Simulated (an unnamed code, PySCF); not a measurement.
How long does CCSD(T) take for C5H9N2P?

C5H9N2P (SMILES CCn1cpc(C)n1) has 17 atoms, and is taken here as neutral and with spin multiplicity 1. A run at the CCSD(T)/def2-SVP level (161 basis functions) needed 56 s in the unnamed code, on 4 threads of an Arm Neoverse V1.

Neighbour distances include: C–P 1.73 to 1.78 Å, N–N 1.33 Å, C–N 1.32 to 1.45 Å, C–C 1.49 to 1.52 Å. Single points, run with the unnamed code. Hardware for each run: 4 threads of an Arm Neoverse V1.

Method   Basis                       Energy (hartree)  Correlation energy (hartree)  Wall time  Notes
MP2      def2-TZVPP (385 functions)  −645.70459        −1.39606                      15 s       12 frozen orbitals
CCSD(T)  def2-SVP (161 functions)    −645.10213        −1.24777                      56 s       12 frozen orbitals

No ratio is drawn from the two times, since the runs differ in settings.

Another geometry was used too. Neighbour distances include: C–P 1.72 to 1.77 Å, N–N 1.32 Å, C–N 1.31 to 1.44 Å, C–C 1.49 to 1.53 Å. NMR calculation with field gradients, computed with PySCF 2.14.0 (with in-house routines). Settings: pcSseg-1 (188 functions); density fitting; PBE0. Result: mean C shielding 99.2 ppm, mean H shielding 28.39 ppm, HOMO–LUMO gap 6.21 eV.

Neighbour distances include: C–P 1.72 to 1.77 Å, N–N 1.32 Å, C–N 1.31 to 1.44 Å, C–C 1.49 to 1.53 Å. Single point, computed with the unnamed code. Settings: def2-SVP (161 functions); no search from other starts. r²SCAN-D4 took 2.6 s on 4 threads of an Arm Neoverse V1. Result: energy −646.26282 hartree.

The CCSD(T)/def2-SVP run was launched with:
    dft run input.yaml --threads 4 --pin off --max-ram 7830MiB --events-out events.jsonl --progress --plain --runs-dir runs

Each time is the wall time of a single run on a host shared with other jobs, which makes it rough. The times of the unnamed code are those of a development build of December 2026. Unless noted, its times include a search for a lower state from other starts. The results hold for the settings shown, and need not be converged.
